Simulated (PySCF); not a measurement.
Timings for C6H8AlPS: WP04 and PBE0

C6H8AlPS (SMILES [AlH3-][P+]1(c2ccsc2)C=C1) has 17 atoms, and is taken here as neutral and with spin multiplicity 1. An NMR calculation at the PBE0/pcSseg-1 level (214 basis functions) needed 34 s in PySCF, on 1 thread of an Arm Neoverse V2.

Neighbour distances include: Al–P 2.51 Å, C–S 1.71 to 1.72 Å, C–P 1.80 to 1.81 Å, C–C 1.31 to 1.43 Å. NMR calculations, run with PySCF 2.14.0 (with in-house routines). Settings: pcSseg-1 (214 functions); density fitting. Hardware for each run: 1 thread of an Arm Neoverse V2.

Method  Mean C shielding (ppm)  Mean H shielding (ppm)  HOMO–LUMO gap (eV)  Wall time  Notes
PBE0    48.2                    24.82                   6.03                34 s       continuum solvent, dimethylsulfoxide
WP04    35.6                    25.67                   5.01                36 s

No ratio is drawn from the two times, since the runs differ in settings.

Times are wall-clock times, each measured once on a host shared with other jobs, which makes it rough. The results hold for the settings shown, and need not be converged.
